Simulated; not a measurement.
# The cost of calculations on SiHClF

SiHClF has 4 atoms, and is taken here as neutral and with spin multiplicity 2. A run at the CCSD(T)/def2-TZVPP level (129 basis functions) finished in 29 s, on 2 threads of an Arm Neoverse V2. Every run below took under a minute.

Neighbour distances: Si–Cl 2.13 Å, F–H 0.94 Å. No bond of normal length joins HF and SiCl, which come within 2.35 Å. Single points, run with an electronic-structure code. Settings: def2-TZVPP (129 functions); unrestricted. Each one ran with 2 threads of an Arm Neoverse V2.

| Method | Energy (hartree) | Correlation energy (hartree) | Wall time | Notes |
| --- | --- | --- | --- | --- |
| PBE-D4 | −849.75708 | – | 2.2 s |  |
| r²SCAN-D4 | −850.08095 | – | 6.0 s |  |
| B3LYP-D4 | −850.22303 | – | 2.6 s |  |
| PBE0-D4 | −849.81562 | – | 2.8 s |  |
| ωB97M-V | −850.11534 | – | 12 s |  |
| CCSD(T) | −849.09607 | −0.59067 | 29 s | 11 frozen orbitals |

No ratio to PBE-D4 is drawn for the higher levels, because of different settings or searches for a lower state.

The CCSD(T) run was launched with `dft run in.yaml --threads 2 --pin off --events-out ev --progress --plain --max-ram 4352MiB`.

Times are wall-clock times, each measured once on a shared host, where other jobs can slow it. The times of the program are those of a development build of December 2026. Unless noted, its times include a search for a lower state from other starts. The results hold for the settings shown, and need not be converged.
